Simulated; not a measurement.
The cost of calculations on Sn2Te

Sn2Te has 3 atoms, and is taken here as neutral and with spin multiplicity 3, which need not be its ground state. A run at the RPA@PBE/def2-TZVP level (150 basis functions) finished in 6.0 s, on 4 threads of an Arm Neoverse V2, building on an earlier run. Every run below took under ten seconds.

Neighbour distances: Sn–Te 2.83 Å, Sn–Sn 2.86 Å. Single points, run with an electronic-structure code. Settings: def2-TZVP (150 functions); unrestricted; no search from other starts; core potential; started from an earlier run. Each one ran with 4 threads of an Arm Neoverse V2.

Method        Energy (hartree)  Correlation energy (hartree)  Wall time  Notes
BLYP-D4       −696.57113        –                             2.6 s
PBE-D4        −696.70771        –                             2.2 s
r²SCAN-D4     −696.97258        –                             6.0 s
CAM-B3LYP-D4  −696.65406        –                             5.5 s
PBE0-D4       −696.73208        –                             3.8 s
r²SCAN0-D4    −696.88557        –                             8.0 s
B2PLYP        −696.11012        –                             6.5 s      12 frozen orbitals
MP2           −694.83421        −1.05325                      6.5 s      12 frozen orbitals
RPA@PBE       −695.11484        −1.37921                      6.0 s      12 frozen orbitals

No ratio to PBE-D4 is drawn for the higher levels, because of a start from an earlier run.

The RPA@PBE run was launched with:
    dft run in.yaml --threads 4 --pin off --events-out ev --progress --plain --max-ram 3916MiB

Times are wall-clock times, each measured once on a shared host, where other jobs can slow it. The times of the program are those of a development build of December 2026. Results belong to these settings; their convergence is not shown here.
